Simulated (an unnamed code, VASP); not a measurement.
# Tl3GaF6 at 2 levels of theory: results, times and hardware

The system is a periodic cell of composition Tl3GaF6. A relaxation of cell and atoms at the r²SCAN+rVV10 level (10 atoms, 8×4×4 k mesh) finished in 1.9 min in the unnamed code, on 4 threads of an Intel Xeon 6975P-C (Granite Rapids).

Starting cell: 10 atoms, edges of 3.192, 7.388 and 8.147 Å, angles of 92.2°, 113° and 102.2°, 17.12 Å³ per atom. Relaxation of cell and atoms, computed with the unnamed code. Settings: plane waves to 500 eV with PAW; an 8×4×4 k mesh; no spin polarisation. r²SCAN+rVV10 took 1.9 min on 4 threads of an Intel Xeon 6975P-C (Granite Rapids). Result: relaxed volume 16.45 Å³/atom, gap 2.97 eV.

The cell is the same as at the start above. Single point with forces and stress, run with VASP 6.6.1. Settings: plane waves to 600 eV with PAW (F, Ga_d, Tl_d); a 6×4×4 k mesh; no spin polarisation; PBEsol with 1 MPI rank on an AMD EPYC (Zen 5). Result: gap 2.62 eV, pressure 0.0 GPa, largest force 0.089 eV/Å.

The r²SCAN+rVV10 run was launched with `dft run input.yaml --threads 4 --pin off --max-ram 4608MiB --backend cpu --events-out ev --progress --plain --runs-dir out`.

Each time is the wall time of a single run on a shared host, where other jobs can slow it. The unnamed code was a development build of December 2026, and later builds may differ in speed. Gaps are read on the k mesh, which can miss the band edges. Results belong to these settings; their convergence is not shown here.
